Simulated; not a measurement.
How long does HSE06 take for CuGa31As32?

The system is a supercell of composition CuGa31As32 with a charge of +1 per cell. A run at the HSE06 level (64 atoms, 1×1×1 shifted k mesh) needed 2.0 min, on one NVIDIA H100 GPU and 11 threads of an AMD EPYC 7R13 (Zen 3).

Cell: 64 atoms, edges of 11.320 Å, angles of 90°, 22.67 Å³ per atom. Single points with forces, populations and analysis of states, computed with an electronic-structure code. Settings: a 1×1×1 shifted k mesh; spin-polarised; symmetry off. Hardware for each run: one NVIDIA H100 GPU and 11 threads of an AMD EPYC 7R13 (Zen 3).

Method  Basis        Gap (eV)  Largest force (eV/Å)  Net moment (μB)  Wall time  Notes
r²SCAN  PAW, 500 eV  0.05      0.219                 1.00             15 s       also fields on a grid
HSE06   PAW, 420 eV  –         0.312                 –                2.0 min

No cost ratio is given, since the runs differ in settings. At one k point in this cell, the results of HSE06 may be off.

The HSE06 run was launched with:
    dft run in.yaml --threads 11 --pin off --max-ram 154850MiB --runs-dir r --events-out ev --progress --plain --backend cuda --devices 0, --max-vram 75GiB

Each time is the wall time of a single run on a shared host, where other jobs can slow it. Other jobs may have used the GPU too. The times of the program are those of a development build of December 2026. With spin, its times can include a search for a lower state. Gaps lie between the cell's highest filled and lowest empty level on the k mesh. The results hold for the settings shown, and need not be converged.
